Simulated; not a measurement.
# Be3Te2 at 6 levels of theory: results, times and hardware

Be3Te2 has 5 atoms, and is taken here with a charge of +1 and with spin multiplicity 2. A run at the CCSD(T)/def2-SVP level (79 basis functions) finished in 5.5 s, on 4 threads of an Arm Neoverse V2, building on an earlier run. Every run below took under ten seconds.

Neighbour distances: Te–Te 2.86 Å, Be–Te 2.42 Å, Be–Be 2.11 to 2.24 Å. Single points, computed with an electronic-structure code. Settings: unrestricted; no search from other starts; core potential; started from an earlier run. Each one ran with 4 threads of an Arm Neoverse V2.

| Method | Basis | Energy (hartree) | Correlation energy (hartree) | Wall time | Notes |
| --- | --- | --- | --- | --- | --- |
| PBE-D4 | def2-TZVP (157 functions) | −579.95546 | – | 2.7 s | also forces |
| revPBE-D4 | def2-TZVP (157 functions) | −580.15361 | – | 2.5 s |  |
| r²SCAN-D4 | def2-TZVP (157 functions) | −580.23368 | – | 7.0 s |  |
| B3LYP-D4 | def2-TZVP (157 functions) | −580.23971 | – | 3.5 s |  |
| PBE0-D4 | def2-TZVP (157 functions) | −580.00290 | – | 3.5 s |  |
| CCSD(T) | def2-SVP (79 functions) | −577.95135 | −0.33898 | 5.5 s | 8 frozen orbitals |

No ratio to PBE-D4/def2-TZVP is drawn for the higher levels, since the runs differ in settings.

The CCSD(T)/def2-SVP run was launched with `dft run in.yaml --threads 4 --pin off --events-out ev --progress --plain --max-ram 3916MiB`.

Each time is the wall time of a single run on a shared host, where other jobs can slow it. The times of the program are those of a development build of December 2026. Results belong to these settings; their convergence is not shown here.
